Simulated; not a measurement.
# CH2AlSiSn at 2 levels of theory: results, times and hardware

CH2AlSiSn has 6 atoms, and is taken here with a charge of −1 and with spin multiplicity 1. A run at the r²SCAN-D4/def2-SVPD level (116 basis functions) needed 3.3 s, on 2 threads of an Arm Neoverse V2. Every run below took under ten seconds.

Neighbour distances include: Sn–Si 2.62 Å, Al–Sn 2.57 Å, Si–C 1.77 Å, Al–C 1.93 Å. Single points, computed with an electronic-structure code. Each one ran with 2 threads of an Arm Neoverse V2.

| Method | Basis | Energy (hartree) | HOMO–LUMO gap (eV) | Wall time | Notes |
| --- | --- | --- | --- | --- | --- |
| r²SCAN-D4 | def2-SVPD (116 functions) | −785.29982 | 2.04 | 3.3 s | no search from other starts; core potential |
| HF | STO-3G (52 functions) | −6526.11977 | – | 0.68 s |  |

No cost ratio is given, since the runs differ in settings.

The r²SCAN-D4/def2-SVPD run was launched with `dft run input.yaml --threads 2 --pin off --max-ram 4350MiB --events-out events.jsonl --progress --plain --runs-dir runs`.

Times are wall-clock times, each measured once on a shared host, where other jobs can slow it. The program was a development build of December 2026, and later builds may differ in speed. Unless noted, its times include a search for a lower state from other starts. Results belong to these settings; their convergence is not shown here.
